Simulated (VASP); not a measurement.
# What PBE and r²SCAN cost for RbP

The system is a periodic cell of composition RbP. A run at the r²SCAN level (2 atoms, 1×1×1 k mesh) finished in 34 s in VASP, with 1 MPI rank on an AMD EPYC 7R13 (Zen 3). Every run below took under a minute.

Cell: 2 atoms, edges of 4.951, 4.951 and 5.067 Å, angles of 120°, 120° and 59.2°, 43.64 Å³ per atom. Single points with forces, stress and populations, run with VASP 6.6.1. Settings: spin-polarised.
- PBE (plane waves to 500 eV with PAW (P, Rb_sv); 4×4×4 mesh; also fields on a grid): 48 s with 1 MPI rank on an Intel Xeon Platinum 8488C (Sapphire Rapids); no gap, pressure 0.0 GPa, net moment 2.00 μB
- PBEsol (plane waves to 500 eV with PAW (P, Rb_sv); 5×5×5 mesh): 49 s with 1 MPI rank on an Intel Xeon Platinum 8488C (Sapphire Rapids); no gap, pressure −0.8 GPa, net moment 2.00 μB
- r²SCAN (plane waves to 550 eV with PAW (P, Rb_sv); 1×1×1 mesh): 34 s with 1 MPI rank on an AMD EPYC 7R13 (Zen 3); pressure 6.8 GPa, net moment 2.00 μB

No ratio to PBE is drawn for r²SCAN, since the runs differ in hardware and settings. The time of r²SCAN includes a first step with PBE, which took 8.4 s.

Each step of the r²SCAN run was launched with `mpirun -np 1 vasp_gam > vasp.out`.

Each time is the wall time of a single run on a host shared with other jobs, which makes it rough. The 1×1×1 mesh is coarse, and a denser one would cost more. Results belong to these settings; their convergence is not shown here.
